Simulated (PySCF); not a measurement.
# What r²SCAN and B3LYP cost for C6H8O2

C6H8O2 (SMILES CC(=O)C=C(C)C=O) has 16 atoms, and is taken here as neutral and with spin multiplicity 1. A run at the B3LYP/def2-TZVP level (296 basis functions) took 57 s in PySCF, on 1 thread of an AMD EPYC. Every run below took under a minute.

Neighbour distances: C–O 1.21 Å, C–C 1.35 to 1.51 Å, C–H 1.10 to 1.11 Å. Single points, computed with PySCF 2.14.0 (with in-house routines). Settings: density fitting. Hardware for each run: 1 thread of an AMD EPYC.
- r²SCAN (cc-pVDZ, 152 functions): 45 s; energy −383.68752 hartree, HOMO–LUMO gap 2.29 eV, dipole 4.09 D
- B3LYP (def2-TZVP, 296 functions; continuum solvent, chloroform): 57 s; energy −384.03837 hartree, HOMO–LUMO gap 4.10 eV, dipole 5.59 D

No cost ratio is given, since the runs differ in settings.

Times are wall-clock times, each measured once on a shared host, where other jobs can slow it. Results belong to these settings; their convergence is not shown here.
